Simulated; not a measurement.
# Timings for CuGe6: PBE, MP2 and more

CuGe6 has 7 atoms, and is taken here with a charge of +1 and with spin multiplicity 1. A run at the MP2/def2-SVP level (223 basis functions) took 25 s, on 4 threads of an Arm Neoverse V1, building on an earlier run.

Neighbour distances: Ge–Ge 2.44 to 2.72 Å, Cu–Ge 2.43 to 2.55 Å. Single points, computed with an electronic-structure code. Settings: no search from other starts; started from an earlier run. Each one ran with 4 threads of an Arm Neoverse V1.

| Method | Basis | Energy (hartree) | Correlation energy (hartree) | HOMO–LUMO gap (eV) | Wall time | Notes |
| --- | --- | --- | --- | --- | --- | --- |
| PBE-D4 | def2-TZVP (333 functions) | −14100.36864 | – | 1.36 | 15 s | also forces |
| r²SCAN-D4 | def2-TZVP (333 functions) | −14102.37752 | – | 1.53 | 27 s |  |
| PBE0-D4 | def2-TZVP (333 functions) | −14100.63778 | – | 2.59 | 36 s |  |
| PBE-QIDH | def2-TZVP (333 functions) | −14098.35049 | – | – | 63 s | 63 frozen orbitals |
| MP2 | def2-SVP (223 functions) | −14090.79255 | −1.68260 | – | 25 s | 63 frozen orbitals |

No ratio to PBE-D4/def2-TZVP is drawn for the higher levels, since the runs differ in settings.

The MP2/def2-SVP run was launched with `dft run in.yaml --threads 4 --pin off --events-out ev --progress --plain --max-ram 4787MiB`.

Times are wall-clock times, each measured once on a shared host, where other jobs can slow it. The program was a development build of December 2026, and later builds may differ in speed. Results belong to these settings; their convergence is not shown here.
